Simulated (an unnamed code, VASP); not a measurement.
# GaB3Sb4 at 3 levels of theory: results, times and hardware

The system is a crystal of composition GaB3Sb4. A run at the HSE06 level (8 atoms, 4×4×2 k mesh) finished in 74 s in the unnamed code, on 4 threads of an Intel Xeon 6975P-C (Granite Rapids).

Cell: 8 atoms, space group Cm, edges of 6.699, 6.699 and 6.735 Å, angles of 99.4°, 99.4° and 33.4°, 20.51 Å³ per atom. Single points with forces, stress and bands on a path, run with the unnamed code. Settings: no spin polarisation. Each one ran with 4 threads of an Intel Xeon 6975P-C (Granite Rapids).

| Method | Basis | k mesh | Gap (eV) | Pressure (GPa) | Largest force (eV/Å) | Wall time | Notes |
| --- | --- | --- | --- | --- | --- | --- | --- |
| PBE | PAW, 420 eV | 8×8×4 | 0.13 | 1.5 | 0.198 | 10 s |  |
| r²SCAN | PAW, 500 eV | 8×8×4 | 0.27 | 0.0 | 0.006 | 17 s | also fields on a grid |
| HSE06 | PAW, 420 eV | 4×4×2 | 0.64 | −0.9 | 0.188 | 74 s |  |

No ratio to PBE is drawn for r²SCAN or HSE06, since the runs differ in settings.

The cell is the same as above. Single points with forces and stress, computed with VASP 6.6.1. Settings: no spin polarisation.

| Method | Basis | k mesh | Gap (eV) | Pressure (GPa) | Largest force (eV/Å) | Notes |
| --- | --- | --- | --- | --- | --- | --- |
| PBE | PAW (B, Ga_d, Sb), 500 eV | 8×8×4 | 0.12 | 1.8 | 0.163 |  |
| r²SCAN | PAW (B, Ga_d, Sb), 550 eV | 6×6×4 | 0.26 | 0.3 | 0.040 |  |
| HSE06 | PAW (B, Ga_d, Sb), 420 eV | 4×4×2 | 0.68 | −1.6 | 0.148 | also fields on a grid |

Starting cell: 8 atoms, space group Cm, edges of 6.738, 6.738 and 6.778 Å, angles of 99.3°, 99.3° and 33.4°, 20.88 Å³ per atom. Relaxation of cell and atoms, computed with the unnamed code. Settings: plane waves to 500 eV with PAW; a 6×6×4 k mesh; no spin polarisation. r²SCAN took 36 s on 4 threads of an Intel Xeon 6975P-C (Granite Rapids). Result: relaxed volume 20.51 Å³/atom, gap 0.27 eV.

The HSE06 (unnamed code) run was launched with `dft run input.yaml --threads 4 --pin off --max-ram 6451MiB --backend cpu --events-out ev --progress --plain --runs-dir out`.

Times are wall-clock times, each measured once on a host shared with other jobs, which makes it rough. The unnamed code was a development build of December 2026, and later builds may differ in speed. Gaps are read on the k mesh, which can miss the band edges. The results hold for the settings shown, and need not be converged.
